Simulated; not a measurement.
# How long does RPA@PBE take for C6H14Cl2O2Si?

C6H14Cl2O2Si has 25 atoms, and is taken here as neutral and with spin multiplicity 1. A run at the RPA@PBE/def2-SVP level (236 basis functions) took 3.6 s, on 4 threads of an AMD EPYC 9B45 (Zen 5), building on an earlier run.

Neighbour distances include: Si–Cl 2.07 Å, Si–O 1.63 Å, C–O 1.44 Å, C–C 1.52 Å. Single points, run with an electronic-structure code. Settings: no search from other starts. Hardware for each run: 4 threads of an AMD EPYC 9B45 (Zen 5).

| Method | Basis | Energy (hartree) | Correlation energy (hartree) | HOMO–LUMO gap (eV) | Wall time | Notes |
| --- | --- | --- | --- | --- | --- | --- |
| PBE-D4 | def2-SVP (236 functions) | −1595.94828 | – | 6.91 | 1.5 s | started from an earlier run |
| r²SCAN-D4 | def2-TZVP (443 functions) | −1597.52064 | – | 7.42 | 5.5 s | started from an earlier run |
| HF | 6-31G (139 functions) | −1592.88127 | – | 16.16 | 0.80 s |  |
| B3LYP-D4 | 6-31G (139 functions) | −1597.42281 | – | 7.99 | 1.5 s |  |
| PBE0-D4 | def2-SVP (236 functions) | −1596.10318 | – | 9.53 | 2.8 s | started from an earlier run |
| MP2 | def2-SVP (236 functions) | −1594.14383 | −1.58077 | – | 2.5 s | 23 frozen orbitals; started from an earlier run |
| RPA@PBE | def2-SVP (236 functions) | −1595.02475 | −2.55409 | – | 3.6 s | 23 frozen orbitals; started from an earlier run |

No ratio to PBE-D4/def2-SVP is drawn for the higher levels, because of different settings or a start from an earlier run.

The RPA@PBE/def2-SVP run was launched with `dft run in.yaml --threads 4 --pin off --events-out ev --progress --plain --max-ram 6963MiB`.

Times are wall-clock times, each measured once on a host shared with other jobs, which makes it rough. The program was a development build of December 2026, and later builds may differ in speed. The results hold for the settings shown, and need not be converged.
